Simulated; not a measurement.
# Timings for CHFNaSi: HF and r²SCAN

CHFNaSi (SMILES [F][Na]1[CH][Si]1) has 5 atoms, and is taken here as neutral and with spin multiplicity 2. A run at the r²SCAN-D4/def2-SVP level (66 basis functions) took 6.0 s, on 1 thread of an Arm Neoverse V1. Every run below took under ten seconds.

Neighbour distances include: Na–Si 2.77 Å, Si–C 1.75 Å, Na–F 1.78 Å, Na–C 2.43 Å. Single points, run with an electronic-structure code. Settings: unrestricted. Hardware for each run: 1 thread of an Arm Neoverse V1.

| Method | Basis | Energy (hartree) | Wall time | Notes |
| --- | --- | --- | --- | --- |
| r²SCAN-D4 | def2-SVP (66 functions) | −589.83872 | 6.0 s | no search from other starts |
| HF | STO-3G (29 functions) | −581.26710 | 0.95 s |  |

No cost ratio is given, since the runs differ in settings. ⟨S²⟩ of the unrestricted determinant reaches 1.52, against 0.75 for a pure spin state.

The r²SCAN-D4/def2-SVP run was launched with `dft run input.yaml --threads 1 --pin off --max-ram 2610MiB --events-out events.jsonl --progress --plain --runs-dir runs`.

Times are wall-clock times, each measured once on a host shared with other jobs, which makes it rough. The program was a development build of December 2026, and later builds may differ in speed. Unless noted, its times include a search for a lower state from other starts. The results hold for the settings shown, and need not be converged.
